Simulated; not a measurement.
# What PBE and r²SCAN cost for Cs3LuO3

The system is a crystal of composition Cs3LuO3. A run at the r²SCAN level (7 atoms, 8×8×8 k mesh) finished in 2.4 min, on 1 thread of an Arm Neoverse V1. Every run below took under ten minutes.

Starting cell: 7 atoms, space group Immm, edges of 7.070 Å, angles of 140.9°, 114.7° and 78.8°, 28.19 Å³ per atom. Relaxation of cell and atoms, computed with an electronic-structure code. Settings: plane waves to 420 eV with PAW; an 8×8×8 k mesh; no spin polarisation. PBE took 7.1 min on 1 thread of an Arm Neoverse V1. Result: relaxed volume 28.52 Å³/atom, no gap.

Another cell: 7 atoms, space group Immm, edges of 7.127 Å, angles of 141.4°, 115° and 78.2°, 28.52 Å³ per atom. Single point with forces and stress, run with an electronic-structure code. Settings: plane waves to 500 eV with PAW; an 8×8×8 k mesh; no spin polarisation. r²SCAN took 2.4 min on 1 thread of an Arm Neoverse V1. Result: no gap, pressure −1.3 GPa, largest force 0.179 eV/Å.

The r²SCAN run was launched with `dft run input.yaml --threads 1 --pin off --max-ram 2560MiB --backend cpu --events-out ev --progress --plain --runs-dir out`.

Each time is the wall time of a single run on a host shared with other jobs, which makes it rough. The program was a development build of December 2026, and later builds may differ in speed. The results hold for the settings shown, and need not be converged.
